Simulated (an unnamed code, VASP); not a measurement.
# HgGeCl6 at 2 levels of theory: results, times and hardware

The system is a periodic cell of composition HgGeCl6. A relaxation of cell and atoms at the r²SCAN+rVV10 level (8 atoms, 4×6×4 k mesh) took 3.3 min in the unnamed code, on 4 threads of an Arm Neoverse N1.

Starting cell: 8 atoms, edges of 6.178, 6.179 and 6.640 Å, angles of 62.6°, 90.2° and 60.2°, 23.29 Å³ per atom. Relaxation of cell and atoms, run with the unnamed code. Settings: plane waves to 500 eV with PAW; a 4×6×4 k mesh; no spin polarisation. r²SCAN+rVV10 took 3.3 min on 4 threads of an Arm Neoverse N1. Result: relaxed volume 23.03 Å³/atom, gap 1.47 eV.

The cell is the same as at the start above. Single point with forces and stress, run with VASP 6.6.1. Settings: plane waves to 500 eV with PAW (Cl, Ge_d, Hg); a 4×4×4 k mesh; no spin polarisation; PBEsol. Result: gap 1.08 eV, pressure 0.0 GPa, largest force 0.036 eV/Å.

The r²SCAN+rVV10 run was launched with `dft run input.yaml --threads 4 --pin off --max-ram 4608MiB --backend cpu --events-out ev --progress --plain --runs-dir out`.

Each time is the wall time of a single run on a host shared with other jobs, which makes it rough. The unnamed code was a development build of December 2026, and later builds may differ in speed. Gaps are read on the k mesh, which can miss the band edges. Results belong to these settings; their convergence is not shown here.
